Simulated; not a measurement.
# Timings for C6H14S: LDA, CCSD(T) and more

C6H14S (SMILES CCCCCSC) has 21 atoms, and is taken here as neutral and with spin multiplicity 1. A run at the CCSD(T)/def2-TZVPP level (424 basis functions) took 22 s, on one NVIDIA H100 GPU and 2 threads of an AMD EPYC 7R13 (Zen 3). Every run below took under a minute.

Neighbour distances: C–S 1.80 to 1.81 Å, C–C 1.52 Å, C–H 1.09 to 1.10 Å. Single points, computed with an electronic-structure code. Each one ran with one NVIDIA H100 GPU and 2 threads of an AMD EPYC 7R13 (Zen 3).

| Method | Basis | Energy (hartree) | Correlation energy (hartree) | HOMO–LUMO gap (eV) | Dipole (D) | Wall time | Notes |
| --- | --- | --- | --- | --- | --- | --- | --- |
| LDA | def2-TZVPP (424 functions) | −631.72860 | – | 4.96 | – | 11 s |  |
| revPBE-D4 | def2-TZVPP (424 functions) | −635.26766 | – | 5.09 | – | 12 s |  |
| B97M-V | def2-TZVPP (424 functions) | −635.27258 | – | 5.55 | – | 12 s |  |
| r²SCAN-D4 | def2-TZVPP (424 functions) | −635.18909 | – | 5.70 | 1.58 | 12 s | also forces |
| CAM-B3LYP-D4 | def2-TZVPP (424 functions) | −635.24549 | – | 9.30 | – | 14 s |  |
| HSE06-D4 | def2-TZVPP (424 functions) | −634.92123 | – | 6.35 | – | 13 s |  |
| PBE0-D4 | def2-TZVPP (424 functions) | −634.94519 | – | 7.13 | – | 9.5 s |  |
| PBE-QIDH | def2-TZVPP (424 functions) | −634.81718 | – | – | – | 6.5 s | 11 frozen orbitals |
| MP2 | def2-QZVPP (832 functions) | −634.33269 | −1.32007 | – | – | 10 s | 11 frozen orbitals |
| RPA@PBE | def2-TZVPP (424 functions) | −635.01514 | −2.09488 | – | – | 15 s | 11 frozen orbitals |
| CCSD(T) | def2-TZVPP (424 functions) | −634.36495 | −1.37484 | – | – | 22 s | 11 frozen orbitals |

No ratio to LDA/def2-TZVPP is drawn for the higher levels, because of different settings or a GPU on a shared host. A busy host probably lengthened several of these runs.

The CCSD(T)/def2-TZVPP run was launched with `dft run in.yaml --threads 2 --pin off --events-out ev --progress --plain --max-ram 32768MiB --backend cuda --devices 0, --max-vram 18GiB`.

Times are wall-clock times, each measured once on a shared host, where other jobs can slow it. Other jobs may have used the GPU too. The program was a development build of December 2026, and later builds may differ in speed. Unless noted, its times include a search for a lower state from other starts. The results hold for the settings shown, and need not be converged.
